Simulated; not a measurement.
Sn2SeS: results and run times by method

The system is a crystal of composition Sn2SeS. A run at the r²SCAN level (8 atoms, 6×8×4 k mesh) took 84 s, on 1 thread of an Intel Xeon Platinum 8488C (Sapphire Rapids), building on an earlier run.

Cell: 8 atoms, space group P2_1/m, edges of 4.550, 4.112 and 11.562 Å, angles of 90°, 89.7° and 90°, 27.04 Å³ per atom. Single points, computed with an electronic-structure code. Settings: a 6×8×4 k mesh; no spin polarisation. Each one ran with 1 thread of an Intel Xeon Platinum 8488C (Sapphire Rapids).

Method  Basis        Gap (eV)  Pressure (GPa)  Largest force (eV/Å)  Wall time  Notes
PBE     PAW, 420 eV  0.73      0.0             0.002                 4.1 min    also forces, stress, bands on a path, DOS, Bader charges, populations and fields on a grid
PBEsol  PAW, 420 eV  0.69      −2.7            0.102                 3.9 min    also forces, stress, bands on a path, DOS, Bader charges, populations and fields on a grid
r²SCAN  PAW, 500 eV  0.95      –               –                     84 s       started from an earlier run; also analysis of states

No ratio to PBE is drawn for r²SCAN, since the runs differ in settings.

The r²SCAN run was launched with:
    dft run input.yaml --threads 1 --pin off --max-ram 2560MiB --backend cpu --events-out ev --progress --plain --runs-dir out

Each time is the wall time of a single run on a shared host, where other jobs can slow it. The times of the program are those of a development build of December 2026. Gaps are read on the k mesh, which can miss the band edges. The results hold for the settings shown, and need not be converged.
